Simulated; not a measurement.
# The cost of calculations on SiNH2OBrF

SiNH2OBrF (SMILES [NH]O[SiH](F)Br) has 7 atoms, and is taken here as neutral and with spin multiplicity 2. A run at the r²SCAN-D4/def2-SVP level (102 basis functions) needed 4.2 s, on 2 threads of an Arm Neoverse V2.

Neighbour distances include: Si–Br 2.16 Å, Si–F 1.60 Å, Si–O 1.63 Å, N–O 1.33 Å. Single points, computed with an electronic-structure code. Settings: unrestricted. Each one ran with 2 threads of an Arm Neoverse V2.
- r²SCAN-D4 (def2-SVP, 102 functions; no search from other starts): 4.2 s; energy −3093.97534 hartree
- HF (STO-3G, 44 functions): 0.34 s; energy −3057.07331 hartree

No ratio is drawn from the two times, since the runs differ in settings.

The r²SCAN-D4/def2-SVP run was launched with `dft run input.yaml --threads 2 --pin off --max-ram 4350MiB --events-out events.jsonl --progress --plain --runs-dir runs`.

Times are wall-clock times, each measured once on a host shared with other jobs, which makes it rough. The times of the program are those of a development build of December 2026. Unless noted, its times include a search for a lower state from other starts. Results belong to these settings; their convergence is not shown here.
